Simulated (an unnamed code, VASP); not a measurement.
# CsB2 at 2 levels of theory: results, times and hardware

The system is a crystal of composition CsB2. A run at the HSE06 level (3 atoms, 3×3×3 k mesh) finished in 85 s in VASP, with 1 MPI rank on an Intel Xeon Platinum 8259CL (Cascade Lake).

Starting cell: 3 atoms, space group Fm-3m, edges of 4.324 Å, angles of 60°, 19.06 Å³ per atom. Relaxation of cell and atoms, run with the unnamed code. Settings: plane waves to 420 eV with PAW; a 6×6×6 k mesh; no spin polarisation; PBE. Result: relaxed volume 28.91 Å³/atom, no gap.

Another cell: 3 atoms, space group Fm-3m, edges of 4.137 Å, angles of 60°, 16.69 Å³ per atom. Single point, run with VASP 6.6.1. Settings: plane waves to 420 eV with PAW (B, Cs_sv); a 3×3×3 k mesh; no spin polarisation. HSE06 took 85 s with 1 MPI rank on an Intel Xeon Platinum 8259CL (Cascade Lake). Result: no gap, pressure 29.2 GPa.

The time of HSE06 includes a first step with PBE, which took 3.7 s.

Each step of the HSE06 run was launched with `mpirun -np 1 vasp_std > vasp.out`.

Each time is the wall time of a single run on a host shared with other jobs, which makes it rough. The 3×3×3 mesh is coarse, and a denser one would cost more. The results hold for the settings shown, and need not be converged.
